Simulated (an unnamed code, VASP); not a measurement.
# AlSn3: results and run times by method

The system is a crystal of composition AlSn3. A run at the r²SCAN level (4 atoms, 8×8×8 k mesh) took 4.7 min in VASP, with 1 MPI rank on an Intel Xeon Platinum 8481C (Sapphire Rapids).

Starting cell: 4 atoms, space group Pm-3m, edges of 4.566 Å, angles of 90°, 23.80 Å³ per atom. Relaxation of cell and atoms, run with the unnamed code. Settings: plane waves to 420 eV with PAW; a 4×4×4 k mesh; no spin polarisation; PBE. Result: relaxed volume 25.65 Å³/atom, no gap.

Another cell: 4 atoms, space group Pm-3m, edges of 4.525 Å, angles of 90°, 23.17 Å³ per atom. Single point, run with VASP 6.6.1. Settings: plane waves to 550 eV with PAW (Al, Sn_d); an 8×8×8 k mesh; no spin polarisation. r²SCAN took 4.7 min with 1 MPI rank on an Intel Xeon Platinum 8481C (Sapphire Rapids). Result: no gap, pressure 4.2 GPa.

The time of r²SCAN includes a first step with PBE, which took 75 s.

Each step of the r²SCAN run was launched with `mpirun -np 1 vasp_std > vasp.out`.

Times are wall-clock times, each measured once on a host shared with other jobs, which makes it rough. The unnamed code was a development build of December 2026. The results hold for the settings shown, and need not be converged.
